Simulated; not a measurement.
Timings for K3Na3: PBE, PBE0 and more

K3Na3 has 6 atoms, and is taken here with a charge of −1 and with spin multiplicity 2. A run at the PBE0/def2-TZVPD level (213 basis functions) took 53 s, on 4 threads of an Intel Xeon at 2.5 GHz, building on an earlier run. Every run below took under five minutes.

Neighbour distances: K–K 4.60 Å, K–Na 3.88 to 4.31 Å, Na–Na 3.47 to 3.48 Å. Single points, computed with an electronic-structure code. Settings: def2-TZVPD (213 functions); unrestricted; no search from other starts; started from an earlier run. Hardware for each run: 4 threads of an Intel Xeon at 2.5 GHz.

Method  Energy (hartree)  Wall time
PBE     −2285.69994       40 s
r²SCAN  −2286.47595       2.0 min
PBE0    −2285.87777       53 s

No ratio to PBE is drawn for r²SCAN or PBE0, because of a start from an earlier run. The highest filled level lies above zero in at least one run, where the extra charge is then held only by the finite basis. ⟨S²⟩ of the unrestricted determinant reaches 1.15, against 0.75 for a pure spin state.

The PBE0 run was launched with:
    dft run in.yaml --threads 4 --pin off --events-out ev --progress --plain --max-ram 3916MiB

Each time is the wall time of a single run on a host shared with other jobs, which makes it rough. The times of the program are those of a development build of December 2026. The results hold for the settings shown, and need not be converged.
